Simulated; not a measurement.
# What HF and r²SCAN cost for C3H6GaNO

C3H6GaNO has 12 atoms, and is taken here as neutral and with spin multiplicity 1. A run at the r²SCAN-D4/def2-SVP level (132 basis functions) took 2.3 s, on 2 threads of an Intel Xeon Platinum 8375C (Ice Lake). Every run below took under ten seconds.

Neighbour distances include: Ga–O 2.11 Å, Ga–C 2.01 to 2.06 Å, C–O 1.48 Å, C–N 1.15 Å. Single points, computed with an electronic-structure code. Each one ran with 2 threads of an Intel Xeon Platinum 8375C (Ice Lake).

| Method | Basis | Energy (hartree) | HOMO–LUMO gap (eV) | Wall time | Notes |
| --- | --- | --- | --- | --- | --- |
| r²SCAN-D4 | def2-SVP (132 functions) | −2172.12377 | 5.42 | 2.3 s | no search from other starts |
| HF | STO-3G (49 functions) | −2144.11976 | – | 0.40 s |  |

No ratio is drawn from the two times, since the runs differ in settings.

The r²SCAN-D4/def2-SVP run was launched with `dft run input.yaml --threads 2 --pin off --max-ram 5220MiB --events-out events.jsonl --progress --plain --runs-dir runs`.

Each time is the wall time of a single run on a shared host, where other jobs can slow it. The program was a development build of December 2026, and later builds may differ in speed. Unless noted, its times include a search for a lower state from other starts. Results belong to these settings; their convergence is not shown here.
